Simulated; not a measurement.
# Pd2CuZn: results and run times by method

The system is a crystal of composition Pd2CuZn. A relaxation of cell and atoms at the r²SCAN level (4 atoms, 14×14×14 k mesh) finished in 2.0 min, on 1 thread of an Arm Neoverse V2.

Starting cell: 4 atoms, space group Fm-3m, edges of 4.292 Å, angles of 60°, 13.98 Å³ per atom. Relaxations of cell and atoms, run with an electronic-structure code. Settings: a 14×14×14 k mesh; no spin polarisation.
- PBE (plane waves to 420 eV with PAW): 42 s on 1 thread of an Arm Neoverse V1; relaxed volume 14.00 Å³/atom, no gap
- r²SCAN (plane waves to 500 eV with PAW): 2.0 min on 1 thread of an Arm Neoverse V2; relaxed volume 13.51 Å³/atom, no gap

No cost ratio is given, since the runs differ in hardware and settings.

The r²SCAN run was launched with `dft run input.yaml --threads 1 --pin off --max-ram 2560MiB --backend cpu --events-out ev --progress --plain --runs-dir out`.

Times are wall-clock times, each measured once on a host shared with other jobs, which makes it rough. The times of the program are those of a development build of December 2026. The results hold for the settings shown, and need not be converged.
